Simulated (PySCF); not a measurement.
How long does PBE0 take for C6H6Cl2?

C6H6Cl2 (SMILES C=C=CC(=C)C(Cl)Cl) has 14 atoms, and is taken here as neutral and with spin multiplicity 1. A run at the PBE0/def2-SVP level (150 basis functions) finished in 7.0 s in PySCF, on 1 thread of an AMD EPYC 9R45 (Zen 5). Every run below took under a minute.

Neighbour distances: C–Cl 1.77 to 1.79 Å, C–C 1.29 to 1.50 Å, C–H 1.08 to 1.09 Å. NMR calculation, computed with PySCF 2.14.0 (with in-house routines). Settings: pcSseg-1 (180 functions); density fitting; continuum solvent, dichloromethane. mPW1PW91 took 17 s on 1 thread of an AMD EPYC 9R45 (Zen 5). Result: mean C shielding 58.6 ppm, mean H shielding 25.65 ppm, HOMO–LUMO gap 5.80 eV.

The geometry is the same as above. Single point, computed with PySCF 2.14.0 (with in-house routines). Settings: def2-SVP (150 functions); density fitting; continuum solvent, dichloromethane. PBE0 took 7.0 s on 1 thread of an AMD EPYC 9R45 (Zen 5). Result: energy −1151.52327 hartree, HOMO–LUMO gap 5.85 eV, dipole 2.52 D.

Times are wall-clock times, each measured once on a shared host, where other jobs can slow it. Results belong to these settings; their convergence is not shown here.
